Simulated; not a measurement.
Si3H5 at 4 levels of theory: results, times and hardware

Si3H5 has 8 atoms, and is taken here with a charge of −1 and with spin multiplicity 1. A run at the CCSD(T)/def2-TZVPD level (174 basis functions) took 8.5 s, on 4 threads of an AMD EPYC 7B13 (Zen 3), building on an earlier run. Every run below took under ten seconds.

Neighbour distances: Si–Si 2.30 to 2.39 Å, Si–H 1.48 to 1.51 Å. Single points, computed with an electronic-structure code. Settings: def2-TZVPD (174 functions); no search from other starts; started from an earlier run. Hardware for each run: 4 threads of an AMD EPYC 7B13 (Zen 3).

Method     Energy (hartree)  Correlation energy (hartree)  HOMO–LUMO gap (eV)  Wall time  Notes
PBE-D4     −871.05631        –                             2.49                1.1 s
r²SCAN-D4  −871.41861        –                             3.07                2.1 s
PBE0-D4    −871.13915        –                             3.78                1.4 s
CCSD(T)    −870.13178        −0.44942                      –                   8.5 s      15 frozen orbitals

No ratio to PBE-D4 is drawn for r²SCAN-D4, PBE0-D4 or CCSD(T), because of a start from an earlier run. The highest filled level lies above zero in at least one run, where the extra charge is then held only by the finite basis.

The CCSD(T) run was launched with:
    dft run in.yaml --threads 4 --pin off --events-out ev --progress --plain --max-ram 3916MiB

Each time is the wall time of a single run on a host shared with other jobs, which makes it rough. The program was a development build of December 2026, and later builds may differ in speed. The results hold for the settings shown, and need not be converged.
